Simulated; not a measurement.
# What BLYP and CCSD(T) cost for CH5ClGeSi

CH5ClGeSi (SMILES [Cl][GeH]1[CH2][SiH2]1) has 9 atoms, and is taken here as neutral and with spin multiplicity 1. A run at the CCSD(T)/def2-TZVPP level (233 basis functions) finished in 2.1 min, on 4 threads of an Arm Neoverse V1.

Neighbour distances include: Ge–Cl 2.15 Å, Ge–Si 2.30 Å, Ge–C 1.99 Å, Si–C 1.89 Å. Single points, run with an electronic-structure code. Hardware for each run: 4 threads of an Arm Neoverse V1.

| Method | Basis | Energy (hartree) | Correlation energy (hartree) | HOMO–LUMO gap (eV) | Dipole (D) | Wall time | Notes |
| --- | --- | --- | --- | --- | --- | --- | --- |
| BLYP-D4 | def2-TZVPP (233 functions) | −2867.88741 | – | 3.81 | – | 2.2 s |  |
| revPBE-D4 | def2-TZVPP (233 functions) | −2867.55617 | – | 3.90 | – | 2.2 s |  |
| B97M-V | def2-TZVPP (233 functions) | −2867.27426 | – | 4.34 | – | 10 s |  |
| r²SCAN-D4 | def2-TZVPP (233 functions) | −2867.76373 | – | 4.31 | 2.22 | 6.0 s | also forces |
| HSE06-D4 | def2-TZVPP (233 functions) | −2867.25750 | – | 4.99 | – | 4.0 s |  |
| LC-ωPBE | def2-TZVPP (233 functions) | −2867.33314 | – | 10.38 | – | 3.0 s |  |
| PBE0-D4 | def2-TZVPP (233 functions) | −2867.27426 | – | 5.75 | – | 3.6 s |  |
| B2PLYP | def2-TZVPP (233 functions) | −2867.18932 | – | – | – | 6.0 s | 20 frozen orbitals |
| MP2 | def2-QZVPP (436 functions) | −2865.71784 | −1.03822 | – | – | 21 s | 20 frozen orbitals |
| RPA@PBE | def2-TZVPP (233 functions) | −2865.77678 | −1.22821 | – | – | 4.8 s | 20 frozen orbitals |
| CCSD(T) | def2-TZVPP (233 functions) | −2865.42727 | −0.81274 | – | – | 2.1 min | 20 frozen orbitals |

On like hardware and at like settings, B2PLYP/def2-TZVPP took about 2.7 times as long as BLYP-D4/def2-TZVPP, RPA@PBE/def2-TZVPP about 2.2 times and CCSD(T)/def2-TZVPP about 56 times. No ratio to BLYP-D4/def2-TZVPP is drawn for r²SCAN-D4/def2-TZVPP or MP2/def2-QZVPP, since the runs differ in settings.

The CCSD(T)/def2-TZVPP run was launched with `dft run in.yaml --threads 4 --pin off --events-out ev --progress --plain --max-ram 10444MiB`.

Times are wall-clock times, each measured once on a shared host, where other jobs can slow it. The program was a development build of December 2026, and later builds may differ in speed. Unless noted, its times include a search for a lower state from other starts. Results belong to these settings; their convergence is not shown here.
